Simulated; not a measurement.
# The cost of calculations on C2H3OS

C2H3OS has 7 atoms, and is taken here with a charge of +1 and with spin multiplicity 1. A run at the CCSD(T)/def2-TZVPP level (177 basis functions) took 34 s, on 2 threads of a virtual AMD Turin. Every run below took under a minute.

Neighbour distances include: S–O 1.80 Å, C–O 1.34 Å, C–C 1.19 Å, S–H 1.35 Å. Single points, run with an electronic-structure code. Settings: def2-TZVPP (177 functions). Each one ran with 2 threads of a virtual AMD Turin.
- PBE-D4: 1.4 s; energy −550.68905 hartree
- r²SCAN-D4: 2.0 s; energy −550.91496 hartree
- B3LYP-D4: 2.5 s; energy −551.05989 hartree
- PBE0-D4: 2.3 s; energy −550.71757 hartree, HOMO–LUMO gap 4.69 eV
- ωB97M-V: 5.0 s; energy −550.96054 hartree
- CCSD(T) (8 frozen orbitals): 34 s; energy −550.26322 hartree, correlation energy −0.76169 hartree

On like hardware and at like settings, r²SCAN-D4 took about 1.4 times as long as PBE-D4, ωB97M-V about 3.6 times and CCSD(T) about 25 times.

The CCSD(T) run was launched with `dft run in.yaml --threads 2 --pin off --events-out ev --progress --plain --max-ram 4352MiB`.

Times are wall-clock times, each measured once on a host shared with other jobs, which makes it rough. The program was a development build of December 2026, and later builds may differ in speed. Unless noted, its times include a search for a lower state from other starts. Results belong to these settings; their convergence is not shown here.
